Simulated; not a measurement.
# B2NH5 at 6 levels of theory: results, times and hardware

B2NH5 has 8 atoms, and is taken here as neutral and with spin multiplicity 1. A run at the CCSD(T)/def2-TZVPP level (163 basis functions) needed 16 s, on 2 threads of an Arm Neoverse V1. Every run below took under a minute.

Neighbour distances: B–N 1.37 Å, B–B 1.54 Å, N–H 1.01 Å, B–H 1.20 to 1.43 Å. Single points, computed with an electronic-structure code. Settings: def2-TZVPP (163 functions). Each one ran with 2 threads of an Arm Neoverse V1.
- PBE-D4: 1.2 s; energy −107.33103 hartree
- r²SCAN-D4: 2.6 s; energy −107.41884 hartree
- B3LYP-D4: 1.8 s; energy −107.50958 hartree
- PBE0-D4: 1.6 s; energy −107.34902 hartree, HOMO–LUMO gap 7.50 eV
- ωB97M-V: 5.0 s; energy −107.42703 hartree
- CCSD(T) (3 frozen orbitals): 16 s; energy −107.23266 hartree, correlation energy −0.48241 hartree

With matching settings and hardware, r²SCAN-D4 took about 2.0 times as long as PBE-D4, ωB97M-V about 4.0 times and CCSD(T) about 12 times.

The CCSD(T) run was launched with `dft run in.yaml --threads 2 --pin off --events-out ev --progress --plain --max-ram 4352MiB`.

Each time is the wall time of a single run on a host shared with other jobs, which makes it rough. The program was a development build of December 2026, and later builds may differ in speed. Unless noted, its times include a search for a lower state from other starts. Results belong to these settings; their convergence is not shown here.
